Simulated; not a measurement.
# Timings for CH5BGeO: PBEsol and B97M-V

CH5BGeO has 9 atoms, and is taken here with a charge of −1 and with spin multiplicity 2. A run at the B97M-V/cc-pVTZ-DK level (203 basis functions) finished in 38 s, on 2 threads of an Arm Neoverse V2. Every run below took under a minute.

Neighbour distances include: Ge–O 1.99 Å, B–Ge 2.03 Å, B–O 1.30 Å, B–C 1.55 Å. Single points, run with an electronic-structure code. Each run used 2 threads of an Arm Neoverse V2.
- PBEsol-D3(BJ)-ATM (cc-pVDZ, 94 functions; unrestricted): 4.2 s; energy −2215.59828 hartree
- B97M-V (cc-pVTZ-DK, 203 functions; restricted open-shell): 38 s; energy −2239.62817 hartree

No ratio is drawn from the two times, since the runs differ in settings.

The B97M-V/cc-pVTZ-DK run was launched with `dft run in.yaml --threads 2 --pin off --events-out ev --progress --plain --max-ram 4352MiB`.

Each time is the wall time of a single run on a shared host, where other jobs can slow it. The times of the program are those of a development build of December 2026. Unless noted, its times include a search for a lower state from other starts. Results belong to these settings; their convergence is not shown here.
